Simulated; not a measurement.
# The cost of calculations on VN3H5Cl

VN3H5Cl (SMILES [NH]=[V]([NH2])([NH2])[Cl]) has 10 atoms, and is taken here as neutral and with spin multiplicity 1. A run at the CCSD(T)/def2-TZVPP level (269 basis functions) finished in 5.1 min, on 4 threads of an Arm Neoverse V2. Every run below took under ten minutes.

Neighbour distances: V–Cl 2.19 Å, V–N 1.60 to 1.82 Å, N–H 1.01 Å. Single points, computed with an electronic-structure code. Hardware for each run: 4 threads of an Arm Neoverse V2.

| Method | Basis | Energy (hartree) | Correlation energy (hartree) | HOMO–LUMO gap (eV) | Dipole (D) | Wall time | Notes |
| --- | --- | --- | --- | --- | --- | --- | --- |
| BLYP-D4 | def2-TZVPP (269 functions) | −1571.71995 | – | 3.24 | – | 3.0 s |  |
| revPBE-D4 | def2-TZVPP (269 functions) | −1571.50338 | – | 3.29 | – | 2.6 s |  |
| B97M-V | def2-TZVPP (269 functions) | −1571.30807 | – | 3.59 | – | 10 s |  |
| r²SCAN-D4 | def2-TZVPP (269 functions) | −1571.55826 | – | 3.56 | 3.25 | 6.5 s | also forces |
| CAM-B3LYP-D4 | def2-TZVPP (269 functions) | −1571.65009 | – | 7.85 | – | 4.3 s |  |
| HSE06-D4 | def2-TZVPP (269 functions) | −1571.09775 | – | 4.64 | – | 4.0 s |  |
| PBE0-D4 | def2-TZVPP (269 functions) | −1571.12199 | – | 5.42 | – | 3.8 s |  |
| PBE-QIDH | def2-TZVPP (269 functions) | −1570.90941 | – | – | – | 7.5 s | 13 frozen orbitals |
| MP2 | def2-QZVPP (484 functions) | −1570.35195 | −1.61690 | – | – | 26 s | 13 frozen orbitals |
| RPA@PBE | def2-TZVPP (269 functions) | −1570.78528 | −2.19346 | – | – | 8.0 s | 13 frozen orbitals |
| CCSD(T) | def2-TZVPP (269 functions) | −1570.23518 | −1.53792 | – | – | 5.1 min | 13 frozen orbitals |

With matching settings and hardware, PBE-QIDH/def2-TZVPP took about 2.5 times as long as BLYP-D4/def2-TZVPP, RPA@PBE/def2-TZVPP about 2.7 times and CCSD(T)/def2-TZVPP about 100 times. No ratio to BLYP-D4/def2-TZVPP is drawn for r²SCAN-D4/def2-TZVPP or MP2/def2-QZVPP, since the runs differ in settings.

The CCSD(T)/def2-TZVPP run was launched with `dft run in.yaml --threads 4 --pin off --events-out ev --progress --plain --max-ram 10444MiB`.

Each time is the wall time of a single run on a host shared with other jobs, which makes it rough. The times of the program are those of a development build of December 2026. Unless noted, its times include a search for a lower state from other starts. Results belong to these settings; their convergence is not shown here.
